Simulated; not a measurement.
# How long does r²SCAN take for Li2AgSn2?

The system is a crystal of composition Li2AgSn2. A run at the r²SCAN level (10 atoms, 8×8×8 k mesh) took 89 s, on 2 threads of an Intel Xeon Platinum 8375C (Ice Lake). Every run below took under five minutes.

Cell: 10 atoms, space group I4_1/amd, edges of 4.570, 4.570 and 10.547 Å, angles of 102.5°, 102.5° and 90°, 20.97 Å³ per atom. Single points with forces, stress, Bader charges and fields on a grid, run with an electronic-structure code. Settings: plane waves to 500 eV with PAW; an 8×8×8 k mesh; no spin polarisation. Each one ran with 2 threads of an Intel Xeon Platinum 8375C (Ice Lake).

| Method | Gap (eV) | Pressure (GPa) | Largest force (eV/Å) | Wall time |
| --- | --- | --- | --- | --- |
| PBE | none | 1.4 | 0.066 | 85 s |
| r²SCAN | none | 0.2 | 0.036 | 89 s |

No cost ratio is given, since the runs differ in settings.

The r²SCAN run was launched with `dft run input.yaml --threads 2 --pin off --max-ram 4096MiB --backend cpu --events-out ev --progress --plain --runs-dir out`.

Times are wall-clock times, each measured once on a host shared with other jobs, which makes it rough. The program was a development build of December 2026, and later builds may differ in speed. The results hold for the settings shown, and need not be converged.
